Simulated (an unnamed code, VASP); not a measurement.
# In6Ga3Sb3As6 at 3 levels of theory: results, times and hardware

The system is an interface cell of composition In6Ga3Sb3As6. A run at the HSE06 level (18 atoms, 4×4×1 k mesh) took 14 s in the unnamed code, on one NVIDIA GB200 GPU and 8 threads of an Arm Neoverse V2.

Cell: 18 atoms, edges of 4.304, 4.304 and 31.744 Å, angles of 90°, 90° and 120°. Single points with forces, populations and analysis of states, run with the unnamed code. Settings: a 4×4×1 k mesh; no spin polarisation. Each run used one NVIDIA GB200 GPU and 8 threads of an Arm Neoverse V2.

| Method | Basis | Gap (eV) | Largest force (eV/Å) | Wall time |
| --- | --- | --- | --- | --- |
| r²SCAN | PAW, 500 eV | none | 0.044 | 2.8 s |
| HSE06 | PAW, 420 eV | none | 0.047 | 14 s |

No ratio is drawn from the two times, since the runs differ in settings.

The cell is the same as above. Single points with forces and stress, computed with VASP 6.6.1. Settings: no spin polarisation. Each run used 1 MPI rank on an AMD EPYC (Zen 5).

| Method | Basis | k mesh | Gap (eV) | Largest force (eV/Å) |
| --- | --- | --- | --- | --- |
| PBEsol | PAW (As, Ga_d, In_d, Sb), 400 eV | 6×6×1 | 0.19 | 0.023 |
| r²SCAN | PAW (As, Ga_d, In_d, Sb), 440 eV | 4×4×1 | none | 0.044 |

The HSE06 run was launched with `dft run in.yaml --threads 8 --pin off --max-ram 118750MiB --runs-dir r --events-out ev --progress --plain --backend cuda --devices 0, --max-vram 170GiB`.

Each time is the wall time of a single run on a shared host, where other jobs can slow it. Other jobs may have used the GPU too. The times of the unnamed code are those of a development build of December 2026. Gaps lie between the cell's highest filled and lowest empty level on the k mesh. The results hold for the settings shown, and need not be converged.
